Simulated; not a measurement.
# What ωB97X and PBE0 cost for WHS2OCl

WHS2OCl has 6 atoms, and is taken here with a charge of +1 and with spin multiplicity 2. A run at the PBE0/def2-TZVPD level (230 basis functions) finished in 35 s, on 2 threads of an Arm Neoverse V2. Every run below took under a minute.

Neighbour distances: W–Cl 2.27 Å, W–S 2.12 Å, W–O 1.86 Å, O–H 0.97 Å. Single point, run with an electronic-structure code. Settings: def2-TZVPD (230 functions); unrestricted; core potential. PBE0 took 35 s on 2 threads of an Arm Neoverse V2. Result: energy −1398.93514 hartree.

Another geometry was used too. Neighbour distances: W–Cl 2.25 Å, W–S 2.12 Å, W–O 1.86 Å, O–H 0.96 Å. Single point, computed with an electronic-structure code. Settings: def2-TZVPD (230 functions); unrestricted; no search from other starts; core potential. ωB97X took 18 s on 4 threads of an Arm Neoverse V2. Result: energy −1399.41423 hartree.

The PBE0 run was launched with `dft run input.yaml --threads 2 --pin off --max-ram 5220MiB --events-out events.jsonl --progress --plain --runs-dir runs`.

Times are wall-clock times, each measured once on a host shared with other jobs, which makes it rough. The times of the program are those of a development build of December 2026. Unless noted, its times include a search for a lower state from other starts. The results hold for the settings shown, and need not be converged.
